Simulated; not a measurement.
# Timings for CHFSiSn: HF and r²SCAN

CHFSiSn (SMILES F[SiH]=[C]=[Sn]) has 5 atoms, and is taken here as neutral and with spin multiplicity 3, which need not be its ground state. A run at the r²SCAN-D4/def2-SVP level (77 basis functions) needed 9.0 s, on 1 thread of an Arm Neoverse V1.

Neighbour distances: Sn–C 2.09 Å, Si–F 1.62 Å, Si–C 1.76 Å, Si–H 1.44 Å. Single points, run with an electronic-structure code. Settings: unrestricted. Each one ran with 1 thread of an Arm Neoverse V1.
- r²SCAN-D4 (def2-SVP, 77 functions; no search from other starts; core potential): 9.0 s; energy −642.03183 hartree
- HF (STO-3G, 47 functions): 12 s; energy −6384.73494 hartree

No cost ratio is given, since the runs differ in settings. ⟨S²⟩ of the unrestricted determinant reaches 2.69, against 2.00 for a pure spin state.

The r²SCAN-D4/def2-SVP run was launched with `dft run input.yaml --threads 1 --pin off --max-ram 2610MiB --events-out events.jsonl --progress --plain --runs-dir runs`.

Times are wall-clock times, each measured once on a host shared with other jobs, which makes it rough. The times of the program are those of a development build of December 2026. Unless noted, its times include a search for a lower state from other starts. The results hold for the settings shown, and need not be converged.
